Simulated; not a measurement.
# What r²SCAN and CCSD(T) cost for C5H5N3

C5H5N3 (SMILES N#CC1=CC(N)C1=N) has 13 atoms, and is taken here as neutral and with spin multiplicity 1. A run at the CCSD(T)/def2-SVP level (137 basis functions) needed 23 s, on 2 threads of an Intel Xeon Gold 6455B (Sapphire Rapids). Every run below took under a minute.

Neighbour distances: C–N 1.17 to 1.43 Å, C–C 1.36 to 1.57 Å, N–H 1.02 to 1.03 Å, C–H 1.09 to 1.11 Å. Single points, run with an electronic-structure code. Hardware for each run: 2 threads of an Intel Xeon Gold 6455B (Sapphire Rapids).
- MP2 (def2-TZVPP, 318 functions; 8 frozen orbitals): 9.3 s; energy −357.01418 hartree, correlation energy −1.36922 hartree
- CCSD(T) (def2-SVP, 137 functions; 8 frozen orbitals): 23 s; energy −356.45056 hartree, correlation energy −1.21326 hartree

No cost ratio is given, since the runs differ in settings.

Another geometry was used too. Neighbour distances: C–N 1.15 to 1.44 Å, C–C 1.35 to 1.56 Å, N–H 1.01 to 1.02 Å, C–H 1.07 to 1.09 Å. Single point, run with an electronic-structure code. Settings: def2-SVP (137 functions); no search from other starts. r²SCAN-D4 took 1.6 s on 2 threads of an Intel Xeon Gold 6455B (Sapphire Rapids). Result: energy −357.22888 hartree, HOMO–LUMO gap 2.97 eV.

The CCSD(T)/def2-SVP run was launched with `dft run input.yaml --threads 2 --pin off --max-ram 5220MiB --events-out events.jsonl --progress --plain --runs-dir runs`.

Times are wall-clock times, each measured once on a host shared with other jobs, which makes it rough. The program was a development build of December 2026, and later builds may differ in speed. Unless noted, its times include a search for a lower state from other starts. Results belong to these settings; their convergence is not shown here.
